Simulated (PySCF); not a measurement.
Timings for C5H5Cl: PBE, PBE0 and more

C5H5Cl (SMILES C=C1C=C1CCl) has 11 atoms, and is taken here as neutral and with spin multiplicity 1. An NMR calculation at the PBE0/pcSseg-1 level (134 basis functions) needed 13 s in PySCF, on 1 thread of an Arm Neoverse V2.

Neighbour distances: C–Cl 1.80 Å, C–C 1.31 to 1.46 Å, C–H 1.06 to 1.09 Å. NMR calculations, run with PySCF 2.14.0 (with in-house routines). Settings: density fitting. Hardware for each run: 1 thread of an Arm Neoverse V2.

Method  Basis                     Mean C shielding (ppm)  Mean H shielding (ppm)  HOMO–LUMO gap (eV)  Wall time  Notes
PBE     pcSseg-0 (68 functions)   82.9                    28.21                   3.60                8.3 s      also fields on a grid
PW91    pcSseg-1 (134 functions)  75.9                    26.56                   3.56                14 s       also field gradients and a triplet excitation
PBE0    pcSseg-1 (134 functions)  81.3                    26.62                   5.67                13 s       also field gradients and fields on a grid

No ratio to PBE/pcSseg-0 is drawn for PBE0/pcSseg-1, since the runs differ in settings.

Each time is the wall time of a single run on a host shared with other jobs, which makes it rough. The results hold for the settings shown, and need not be converged.
